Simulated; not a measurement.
# Timings for CaMnO3: PBE and r²SCAN

The system is a crystal of composition CaMnO3. A run at the r²SCAN level (5 atoms, 10×10×10 k mesh) finished in 11 s, on 1 thread of an AMD EPYC 7B13 (Zen 3). Every run below took under a minute.

Cell: 5 atoms, space group Pm-3m, edges of 3.802 Å, angles of 90°, 10.99 Å³ per atom. Single points with forces and stress, computed with an electronic-structure code. Settings: a 10×10×10 k mesh; no spin polarisation. Each one ran with 1 thread of an AMD EPYC 7B13 (Zen 3).
- PBE (plane waves to 420 eV with PAW; also fields on a grid): 4.1 s; no gap, pressure −9.8 GPa
- r²SCAN (plane waves to 500 eV with PAW): 11 s; no gap, pressure −15.3 GPa

No ratio is drawn from the two times, since the runs differ in settings.

The r²SCAN run was launched with `dft run input.yaml --threads 1 --pin off --max-ram 2560MiB --backend cpu --events-out ev --progress --plain --runs-dir out`.

Each time is the wall time of a single run on a shared host, where other jobs can slow it. The times of the program are those of a development build of December 2026. Results belong to these settings; their convergence is not shown here.
